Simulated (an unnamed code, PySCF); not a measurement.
C4H5P at 8 levels of theory: results, times and hardware

C4H5P (SMILES c1cc[pH]c1) has 10 atoms, and is taken here as neutral and with spin multiplicity 1. A run at the MP2/def2-TZVPP level (236 basis functions) finished in the unnamed code, on 2 threads of an Intel Xeon at 2.7 GHz.

Neighbour distances: C–P 1.80 Å, C–C 1.36 to 1.45 Å, P–H 1.43 Å, C–H 1.09 Å. NMR calculations, computed with PySCF 2.14.0 (with in-house routines). Settings: pcSseg-2 (257 functions); density fitting. Each one ran with 1 thread of an Intel Xeon 6975P-C (Granite Rapids).

Method    Mean C shielding (ppm)  Mean H shielding (ppm)  HOMO–LUMO gap (eV)  Wall time
LDA       29.8                    23.66                   3.67                25 s
PBE       34.7                    24.21                   3.66                31 s
B3LYP     32.0                    24.53                   5.12                21 s
PBE0      36.9                    24.28                   5.53                21 s
mPW1PW91  36.1                    24.36                   5.53                22 s

No ratio to PBE is drawn for B3LYP, PBE0 or mPW1PW91, because of possibly different loads on the hosts.

Another geometry was used too. Neighbour distances: C–P 1.82 Å, C–C 1.36 to 1.46 Å, P–H 1.43 Å, C–H 1.09 Å. Single points, computed with the unnamed code. Hardware for each run: 2 threads of an Intel Xeon at 2.7 GHz.

Method   Basis                       Energy (hartree)  Correlation energy (hartree)  Notes
MP2      def2-TZVPP (236 functions)  −495.93119        −0.78525                      9 frozen orbitals
CCSD(T)  def2-SVP (99 functions)     −495.57097        −0.71550                      9 frozen orbitals

Another geometry was used too. Neighbour distances: C–P 1.80 Å, C–C 1.35 to 1.44 Å, P–H 1.40 Å, C–H 1.08 Å. Single point, computed with the unnamed code. Settings: def2-SVP (99 functions); no search from other starts; r²SCAN-D4 on 2 threads of an Intel Xeon at 2.7 GHz. Result: energy −496.40346 hartree.

The MP2/def2-TZVPP run was launched with:
    dft run input.yaml --threads 2 --pin off --max-ram 4350MiB --events-out events.jsonl --progress --plain --runs-dir runs

Times are wall-clock times, each measured once on a shared host, where other jobs can slow it. The results hold for the settings shown, and need not be converged.
